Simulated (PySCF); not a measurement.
The cost of calculations on C5H10O2

C5H10O2 (SMILES CCOC1CCO1) has 17 atoms, and is taken here as neutral and with spin multiplicity 1. An NMR calculation at the PBE0/pcSseg-1 level (169 basis functions) needed 22 s in PySCF, on 1 thread of an Arm Neoverse V2. Every run below took under a minute.

Neighbour distances: C–O 1.38 to 1.43 Å, C–C 1.52 to 1.53 Å, C–H 1.09 to 1.11 Å. NMR calculations with field gradients, computed with PySCF 2.14.0 (with in-house routines). Settings: density fitting. Each one ran with 1 thread of an Arm Neoverse V2.

Method     Basis                     Mean C shielding (ppm)  Mean H shielding (ppm)  HOMO–LUMO gap (eV)  Wall time  Notes
BHandHLYP  STO-3G (45 functions)     188.7                   31.22                   15.24               4.3 s      continuum solvent, acetonitrile
PBE0       pcSseg-1 (169 functions)  126.1                   28.52                   9.11                22 s       also fields on a grid

No cost ratio is given, since the runs differ in settings.

Each time is the wall time of a single run on a host shared with other jobs, which makes it rough. The results hold for the settings shown, and need not be converged.
